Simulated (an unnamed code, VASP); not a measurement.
# What r²SCAN cost for Li3Zn2

The system is a crystal of composition Li3Zn2. A relaxation of cell and atoms at the r²SCAN level (5 atoms, 12×12×12 k mesh) took 1.7 min in the unnamed code, on 1 thread of an Intel Xeon 6975P-C (Granite Rapids).

Starting cell: 5 atoms, space group R-3m, edges of 5.227 Å, angles of 48.9°, 14.89 Å³ per atom. Relaxation of cell and atoms, computed with the unnamed code. Further output: fields on a grid. Settings: plane waves to 500 eV with PAW; a 12×12×12 k mesh; no spin polarisation. r²SCAN took 1.7 min on 1 thread of an Intel Xeon 6975P-C (Granite Rapids). Result: relaxed volume 14.93 Å³/atom, no gap.

Starting cell: 5 atoms, space group R-3m, edges of 5.191 Å, angles of 49°, 14.65 Å³ per atom. Relaxation of cell and atoms, run with VASP 6.6.1. Settings: plane waves to 600 eV with PAW (Li_sv, Zn); a 12×12×12 k mesh; no spin polarisation; PBEsol. Result: relaxed volume 14.58 Å³/atom, no gap.

The r²SCAN run was launched with `dft run input.yaml --threads 1 --pin off --max-ram 2560MiB --backend cpu --events-out ev --progress --plain --runs-dir out`.

Times are wall-clock times, each measured once on a host shared with other jobs, which makes it rough. The unnamed code was a development build of December 2026, and later builds may differ in speed. Results belong to these settings; their convergence is not shown here.
